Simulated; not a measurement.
# What PBE and PBE0 cost for MnN4H12F2

MnN4H12F2 has 19 atoms, and is taken here with a charge of −1 and with spin multiplicity 1. A run at the PBE0-D4/def2-TZVP level (303 basis functions) needed 11 s, on 4 threads of an Intel Xeon Platinum 8375C (Ice Lake). Every run below took under a minute.

Neighbour distances: Mn–F 1.94 Å, Mn–N 2.05 Å, N–H 1.03 to 1.05 Å. Single points, computed with an electronic-structure code. Settings: def2-TZVP (303 functions); no search from other starts. Each one ran with 4 threads of an Intel Xeon Platinum 8375C (Ice Lake).
- PBE-D4 (started from an earlier run): 5.5 s; energy −1576.49740 hartree
- r²SCAN-D4 (started from an earlier run): 9.0 s; energy −1576.93371 hartree, HOMO–LUMO gap 0.02 eV
- PBE0-D4: 11 s; energy −1576.46875 hartree, HOMO–LUMO gap 1.32 eV

No ratio to PBE-D4 is drawn for r²SCAN-D4 or PBE0-D4, because of different settings or a start from an earlier run. The highest filled level lies above zero in at least one run, where the extra charge is then held only by the finite basis.

The PBE0-D4 run was launched with `dft run in.yaml --threads 4 --pin off --events-out ev --progress --plain --max-ram 9574MiB`.

Each time is the wall time of a single run on a host shared with other jobs, which makes it rough. The times of the program are those of a development build of December 2026. The results hold for the settings shown, and need not be converged.
